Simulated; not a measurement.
# C18H18FeN3O6: results and run times by method

C18H18FeN3O6 has 46 atoms, and is taken here with a charge of +1 and with spin multiplicity 1. A run at the B3LYP-D4/def2-TZVP level (990 basis functions) took 8.5 s, on one NVIDIA H100 GPU and 2 threads of an AMD EPYC 7R13 (Zen 3), building on an earlier run. Every run below took under a minute.

Neighbour distances include: Fe–O 1.89 to 1.91 Å, C–O 1.27 to 1.28 Å, C–N 1.18 Å, C–C 1.43 to 1.51 Å. Single points, run with an electronic-structure code. Settings: def2-TZVP (990 functions); no search from other starts; density fitting. Each run used one NVIDIA H100 GPU and 2 threads of an AMD EPYC 7R13 (Zen 3).
- PBE-D4 (started from an earlier run): 11 s; energy −2574.72741 hartree
- r²SCAN-D4 (started from an earlier run): 8.5 s; energy −2575.72257 hartree
- HF (started from an earlier run): 8.0 s; energy −2567.14109 hartree, HOMO–LUMO gap 7.70 eV
- B3LYP-D4 (started from an earlier run): 8.5 s; energy −2576.49969 hartree, HOMO–LUMO gap 0.94 eV
- PBE0-D4: 12 s; energy −2574.66388 hartree, HOMO–LUMO gap 1.16 eV
- r²SCANh-D4 (started from an earlier run): 9.5 s; energy −2575.58921 hartree, HOMO–LUMO gap 0.50 eV

No ratio to PBE-D4 is drawn for the higher levels, because of different settings or a start from an earlier run.

The B3LYP-D4 run was launched with `dft run in.yaml --threads 2 --pin off --events-out ev --progress --plain --max-ram 22528MiB --backend cuda --devices 0, --max-vram 18GiB`.

Each time is the wall time of a single run on a host shared with other jobs, which makes it rough. Other jobs may have used the GPU too. The program was a development build of December 2026, and later builds may differ in speed. Results belong to these settings; their convergence is not shown here.
